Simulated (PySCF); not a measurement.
# C7H12O at 2 levels of theory: results, times and hardware

C7H12O (SMILES C=C1C(C)CC1CO) has 20 atoms, and is taken here as neutral and with spin multiplicity 1. An NMR calculation at the PBE0/pcSseg-1 level (196 basis functions) finished in 42 s in PySCF, on 1 thread of an Arm Neoverse V1.

Neighbour distances: C–O 1.40 Å, C–C 1.32 to 1.54 Å, O–H 0.96 Å, C–H 1.08 to 1.10 Å. NMR calculations with field gradients, computed with PySCF 2.14.0 (with in-house routines). Settings: pcSseg-1 (196 functions); density fitting. Hardware for each run: 1 thread of an Arm Neoverse V1.
- LC-ωPBE: 59 s; mean C shielding 122.7 ppm, mean H shielding 29.16 ppm, HOMO–LUMO gap 12.30 eV
- PBE0 (also fields on a grid): 42 s; mean C shielding 117.9 ppm, mean H shielding 29.05 ppm, HOMO–LUMO gap 7.28 eV

No ratio is drawn from the two times, since the runs differ in settings.

Times are wall-clock times, each measured once on a shared host, where other jobs can slow it. The results hold for the settings shown, and need not be converged.
